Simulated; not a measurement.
# How long does PBE0 take for C4H8O2?

C4H8O2 has 14 atoms, and is taken here as neutral and with spin multiplicity 1. A geometry optimisation at the PBE0-D4/STO-3G level (38 basis functions) finished in 64 s, on 1 thread of an Intel Xeon at 2.5 GHz (Skylake/Cascade Lake). Every run below took under five minutes.

Neighbour distances at the start: C–O 1.26 to 1.47 Å, C–C 1.51 to 1.55 Å, O–H 1.07 Å, C–H 1.06 to 1.17 Å. Geometry optimisations, computed with an electronic-structure code.

| Method | Basis | Energy (hartree) | Dipole (D) | Wall time | Hardware |
| --- | --- | --- | --- | --- | --- |
| PBE | def2-SVP (124 functions) | −307.08026 | 2.23 | 20 s | 2 threads, Arm Neoverse V2 |
| PBE0-D4 | STO-3G (38 functions) | −303.38334 | 2.13 | 64 s | 1 thread, Intel Xeon at 2.5 GHz (Skylake/Cascade Lake) |

No ratio is drawn from the two times, since the runs differ in hardware and settings.

The PBE0-D4/STO-3G run was launched with `dft run input.yaml --threads 1 --pin off --max-ram 2048MiB --backend cpu --events-out ev --progress --plain --runs-dir out`.

Each time is the wall time of a single run on a shared host, where other jobs can slow it. The times of the program are those of a development build of December 2026. Unless noted, its times include a search for a lower state from other starts. Results belong to these settings; their convergence is not shown here.
